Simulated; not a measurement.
# The cost of calculations on BaAuSi

The system is a crystal of composition BaAuSi. A relaxation of cell and atoms at the r²SCAN level (3 atoms, 12×12×10 k mesh) needed 3.5 min, on 1 thread of an Arm Neoverse V1. Every run below took under five minutes.

Starting cell: 3 atoms, space group P-6m2, edges of 4.322, 4.322 and 5.070 Å, angles of 90°, 90° and 120°, 27.35 Å³ per atom. Relaxations of cell and atoms, run with an electronic-structure code. Settings: a 12×12×10 k mesh; no spin polarisation. Each one ran with 1 thread of an Arm Neoverse V1.

| Method | Basis | Relaxed volume (Å³/atom) | Gap (eV) | Wall time |
| --- | --- | --- | --- | --- |
| PBE | PAW, 420 eV | 27.53 | none | 99 s |
| r²SCAN | PAW, 500 eV | 27.22 | none | 3.5 min |

No cost ratio is given, since the runs differ in settings.

The r²SCAN run was launched with `dft run input.yaml --threads 1 --pin off --max-ram 2560MiB --backend cpu --events-out ev --progress --plain --runs-dir out`.

Times are wall-clock times, each measured once on a shared host, where other jobs can slow it. The program was a development build of December 2026, and later builds may differ in speed. The results hold for the settings shown, and need not be converged.
